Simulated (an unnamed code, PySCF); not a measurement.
How long does CCSD(T) take for C3H6FNSi?

C3H6FNSi (SMILES C=C(C=N)[SiH2]F) has 12 atoms, and is taken here as neutral and with spin multiplicity 1. A run at the CCSD(T)/def2-SVP level (118 basis functions) took 21 s in the unnamed code, on 2 threads of an Arm Neoverse V2.

Neighbour distances include: Si–F 1.64 Å, Si–C 1.88 Å, C–N 1.28 Å, C–C 1.35 to 1.46 Å. Single points, run with the unnamed code. Each run used 2 threads of an Arm Neoverse V2.

Method   Basis                       Energy (hartree)  Correlation energy (hartree)  HOMO–LUMO gap (eV)  Dipole (D)  Wall time  Notes
PBE0     def2-SVPD (175 functions)   −561.33630        –                             6.22                3.21        7.2 s      also forces
MP2      def2-TZVPP (281 functions)  −561.12388        −1.04973                      –                   –           11 s       10 frozen orbitals
CCSD(T)  def2-SVP (118 functions)    −560.56290        −0.91777                      –                   –           21 s       10 frozen orbitals

No ratio to PBE0/def2-SVPD is drawn for MP2/def2-TZVPP or CCSD(T)/def2-SVP, since the runs differ in settings.

Another geometry was used too. Neighbour distances include: Si–F 1.63 Å, Si–C 1.87 Å, C–N 1.27 Å, C–C 1.34 to 1.48 Å. NMR calculations, computed with PySCF 2.14.0 (with in-house routines). Settings: pcSseg-1 (139 functions); density fitting. Hardware for each run: 1 thread of an Intel Xeon 6975P-C (Granite Rapids).

Method  Mean C shielding (ppm)  Mean H shielding (ppm)  HOMO–LUMO gap (eV)
PBE     23.5                    24.14                   3.44
B3LYP   20.6                    24.51                   5.52

Another geometry was used too. Neighbour distances include: Si–F 1.62 Å, Si–C 1.89 Å, C–N 1.26 Å, C–C 1.33 to 1.45 Å. Single point, computed with the unnamed code. Settings: def2-SVP (118 functions); no search from other starts. r²SCAN-D4 took 2.5 s on 2 threads of an Arm Neoverse V2. Result: energy −561.56539 hartree.

The CCSD(T)/def2-SVP run was launched with:
    dft run input.yaml --threads 2 --pin off --max-ram 4350MiB --events-out events.jsonl --progress --plain --runs-dir runs

Times are wall-clock times, each measured once on a host shared with other jobs, which makes it rough. The unnamed code was a development build of December 2026, and later builds may differ in speed. Unless noted, its times include a search for a lower state from other starts. Results belong to these settings; their convergence is not shown here.
